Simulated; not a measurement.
# The cost of calculations on C2HClF2

C2HClF2 has 6 atoms, and is taken here with a charge of +1 and with spin multiplicity 2. A run at the CCSD(T)/def2-TZVPP level (180 basis functions) took 2.3 min, on 4 threads of an Intel Xeon Platinum 8488C (Sapphire Rapids).

Neighbour distances: C–Cl 1.71 Å, C–F 1.31 Å, C–C 1.32 Å, C–H 1.08 Å. Single points, computed with an electronic-structure code. Settings: unrestricted. Each run used 4 threads of an Intel Xeon Platinum 8488C (Sapphire Rapids).

| Method | Basis | Energy (hartree) | Correlation energy (hartree) | Wall time | Notes |
| --- | --- | --- | --- | --- | --- |
| PBE-D4 | def2-TZVPP (180 functions) | −735.98031 | – | 3.1 s |  |
| r²SCAN-D4 | def2-TZVPP (180 functions) | −736.28499 | – | 3.9 s |  |
| B3LYP-D4 | def2-TZVPP (180 functions) | −736.45326 | – | 2.6 s |  |
| PBE0-D4 | def2-TZVPP (180 functions) | −736.00624 | – | 3.1 s |  |
| ωB97M-V | def2-TZVPP (180 functions) | −736.33731 | – | 7.5 s |  |
| B2PLYP | def2-TZVPP (180 functions) | −736.13062 | – | 4.8 s | 9 frozen orbitals |
| MP2 | def2-QZVPP (328 functions) | −735.51187 | −1.04186 | 29 s | 9 frozen orbitals |
| CCSD(T) | def2-TZVPP (180 functions) | −735.47074 | −1.02543 | 2.3 min | 9 frozen orbitals |

No ratio to PBE-D4/def2-TZVPP is drawn for the higher levels, because of different settings or searches for a lower state.

The CCSD(T)/def2-TZVPP run was launched with `dft run in.yaml --threads 4 --pin off --events-out ev --progress --plain --max-ram 10444MiB`.

Times are wall-clock times, each measured once on a shared host, where other jobs can slow it. The times of the program are those of a development build of December 2026. Unless noted, its times include a search for a lower state from other starts. Results belong to these settings; their convergence is not shown here.
